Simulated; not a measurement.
# Timings for IrS2: PBE, r²SCAN and more

The system is a crystal of composition IrS2. A run at the r²SCAN level (3 atoms, 6×6×6 k mesh) took 5.6 s, on 4 threads of an Arm Neoverse N1.

Cell: 3 atoms, space group Fm-3m, edges of 4.195 Å, angles of 60°, 17.39 Å³ per atom. Single points with forces, stress and populations, run with an electronic-structure code. Settings: a 6×6×6 k mesh; spin-polarised.
- LDA+U (plane waves to 420 eV with PAW; U = 7 eV on Ir; total moment held): 2.2 s on 2 threads of an Arm Neoverse N1; no gap, pressure −14.3 GPa
- PBE+U (plane waves to 420 eV with PAW; U = 2 eV on Ir; also fields on a grid): 13 s on 2 threads of an Intel Xeon Platinum 8223CL (Skylake/Cascade Lake); no gap, pressure −6.7 GPa
- r²SCAN (plane waves to 500 eV with PAW; also fields on a grid): 5.6 s on 4 threads of an Arm Neoverse N1; no gap, pressure −8.5 GPa

No ratio to PBE+U is drawn for r²SCAN, since the runs differ in hardware and settings.

The r²SCAN run was launched with `dft run input.yaml --threads 4 --pin off --max-ram 6144MiB --backend cpu --events-out ev --progress --plain --runs-dir out`.

Times are wall-clock times, each measured once on a shared host, where other jobs can slow it. The times of the program are those of a development build of December 2026. With spin, its times can include a search for a lower state. Some runs may not have reached the lowest state. Results belong to these settings; their convergence is not shown here.
